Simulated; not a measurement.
# C4H9NOS: results and run times by method

C4H9NOS (SMILES CC(S)CC(N)=O) has 16 atoms, and is taken here as neutral and with spin multiplicity 1. A run at the CCSD(T)/def2-SVP level (147 basis functions) needed 33 s, on 4 threads of an Arm Neoverse V1.

Neighbour distances include: C–S 1.85 Å, C–O 1.22 Å, C–N 1.36 Å, C–C 1.53 to 1.54 Å. Single points, computed with an electronic-structure code. Each one ran with 4 threads of an Arm Neoverse V1.
- MP2 (def2-TZVPP, 354 functions; 11 frozen orbitals): 9.9 s; energy −684.99951 hartree, correlation energy −1.29830 hartree
- CCSD(T) (def2-SVP, 147 functions; 11 frozen orbitals): 33 s; energy −684.38079 hartree, correlation energy −1.14313 hartree

No ratio is drawn from the two times, since the runs differ in settings.

Another geometry was used too. Neighbour distances include: C–S 1.85 Å, C–O 1.21 Å, C–N 1.35 Å, C–C 1.52 Å. Single point, run with an electronic-structure code. Settings: def2-SVP (147 functions); no search from other starts. r²SCAN-D4 took 2.2 s on 4 threads of an Arm Neoverse V1. Result: energy −685.50964 hartree.

The CCSD(T)/def2-SVP run was launched with `dft run input.yaml --threads 4 --pin off --max-ram 7830MiB --events-out events.jsonl --progress --plain --runs-dir runs`.

Times are wall-clock times, each measured once on a host shared with other jobs, which makes it rough. The program was a development build of December 2026, and later builds may differ in speed. Unless noted, its times include a search for a lower state from other starts. The results hold for the settings shown, and need not be converged.
